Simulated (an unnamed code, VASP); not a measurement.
# AlB3H12 at 2 levels of theory: results, times and hardware

The system is a periodic cell of composition AlB3H12. A run at the r²SCAN level (64 atoms, 2×5×5 k mesh) needed 4.9 min in VASP, on one NVIDIA H100 GPU and 4 MPI ranks on an AMD EPYC 7R13 (Zen 3).

Cell: 64 atoms, space group Pna2_1, edges of 17.997, 6.094 and 6.336 Å, angles of 90°, 10.86 Å³ per atom. Single point with forces, stress and field gradients, run with VASP 6.6.1. Settings: plane waves to 460 eV with PAW (Al, B, H); a 2×5×5 k mesh; no spin polarisation. r²SCAN took 4.9 min on one NVIDIA H100 GPU and 4 MPI ranks on an AMD EPYC 7R13 (Zen 3). Result: gap 6.99 eV, pressure −0.3 GPa, largest force 0.030 eV/Å.

The time of r²SCAN includes a first step with PBE, which took 1.9 min. A busy host probably lengthened the run of r²SCAN.

The cell is the same as above. Single point with forces, stress, populations, fields on a grid and field gradients, run with the unnamed code. Settings: plane waves to 420 eV with PAW; a 2×5×5 k mesh; no spin polarisation. PBE result: gap 6.41 eV, pressure 1.2 GPa, largest force 0.154 eV/Å.

Each step of the r²SCAN run was launched with `mpirun -np 4 vasp_std > vasp.out`.

Times are wall-clock times, each measured once on a host shared with other jobs, which makes it rough. Other jobs may have used the GPU too. The unnamed code was a development build of December 2026. Gaps are read on the k mesh, which can miss the band edges. The results hold for the settings shown, and need not be converged.
